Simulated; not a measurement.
Na2CO3 at 4 levels of theory: results, times and hardware

The system is a crystal of composition Na2CO3. A run at the HSE06 level (12 atoms, 4×4×4 k mesh) finished in 3.2 min, on one NVIDIA H100 GPU and 2 threads of an AMD EPYC 7R13 (Zen 3).

Cell: 12 atoms, space group C2/m, edges of 5.135, 5.135 and 5.951 Å, angles of 101.2°, 101.2° and 61.8°, 11.23 Å³ per atom. Single points with forces, stress and bands on a path, run with an electronic-structure code. Settings: no spin polarisation. Each run used one NVIDIA H100 GPU and 2 threads of an AMD EPYC 7R13 (Zen 3).

Method  Basis        k mesh  Gap (eV)  Pressure (GPa)  Largest force (eV/Å)  Wall time  Notes
PBE     PAW, 420 eV  6×6×4   4.18      4.2             0.452                 16 s
r²SCAN  PAW, 500 eV  6×6×4   4.84      0.0             0.003                 18 s       also fields on a grid
HSE06   PAW, 420 eV  4×4×4   6.01      −0.2            0.530                 3.2 min
PBE0    PAW, 420 eV  4×4×4   6.77      −0.3            0.531                 3.7 min

No ratio to PBE is drawn for r²SCAN, HSE06 or PBE0, since the runs differ in settings.

Starting cell: 12 atoms, space group C2/m, edges of 5.174, 5.174 and 6.050 Å, angles of 99.8°, 99.8° and 60.9°, 11.56 Å³ per atom. Relaxations of cell and atoms, computed with an electronic-structure code. Settings: a 4×4×4 k mesh; no spin polarisation.

Method  Basis                         Relaxed volume (Å³/atom)  Gap (eV)  Wall time  Hardware
PBE     PAW (an earlier set), 420 eV  11.93                     3.87      18 s       8 threads, Arm Neoverse N1
r²SCAN  PAW (an earlier set), 500 eV  11.23                     4.84      8.0 s      8 threads, AMD EPYC 9R45 (Zen 5)

No ratio is drawn from the two times, since the runs differ in hardware and settings.

The r²SCAN (relaxation) run was launched with:
    dft run input.yaml --threads 8 --pin off --max-ram 22528MiB --backend cpu --events-out ev --progress --plain --runs-dir out

Each time is the wall time of a single run on a shared host, where other jobs can slow it. Other jobs may have used the GPU too. The times of the program are those of a development build of December 2026. Gaps are read on the k mesh, which can miss the band edges. Results belong to these settings; their convergence is not shown here.
